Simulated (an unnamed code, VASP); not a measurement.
# What HSE06 cost for ZnGa13As13Se

The system is an interface cell of composition ZnGa13As13Se. A run at the HSE06 level (28 atoms, 4×3×1 k mesh) took 28 s in the unnamed code, on one NVIDIA GB200 GPU and 8 threads of an Arm Neoverse V2.

Cell: 28 atoms, edges of 4.002, 5.660 and 28.020 Å, angles of 90°. Single points with forces, populations and analysis of states, run with the unnamed code. Settings: a 4×3×1 k mesh; no spin polarisation. Each one ran with one NVIDIA GB200 GPU and 8 threads of an Arm Neoverse V2.

| Method | Basis | Gap (eV) | Largest force (eV/Å) | Wall time |
| --- | --- | --- | --- | --- |
| r²SCAN | PAW, 500 eV | 1.00 | 0.088 | 3.1 s |
| HSE06 | PAW, 420 eV | 1.41 | 0.169 | 28 s |

No ratio is drawn from the two times, since the runs differ in settings.

The cell is the same as above. Single point with forces and stress, run with VASP 6.6.1. Settings: plane waves to 400 eV with PAW (As, Ga_d, Se, Zn); a 6×4×1 k mesh; no spin polarisation. PBEsol result: gap 0.44 eV, largest force 0.013 eV/Å.

The HSE06 run was launched with `dft run in.yaml --threads 8 --pin off --max-ram 118750MiB --runs-dir r --events-out ev --progress --plain --backend cuda --devices 0, --max-vram 170GiB`.

Times are wall-clock times, each measured once on a host shared with other jobs, which makes it rough. Other jobs may have used the GPU too. The times of the unnamed code are those of a development build of December 2026. Gaps lie between the cell's highest filled and lowest empty level on the k mesh. The results hold for the settings shown, and need not be converged.
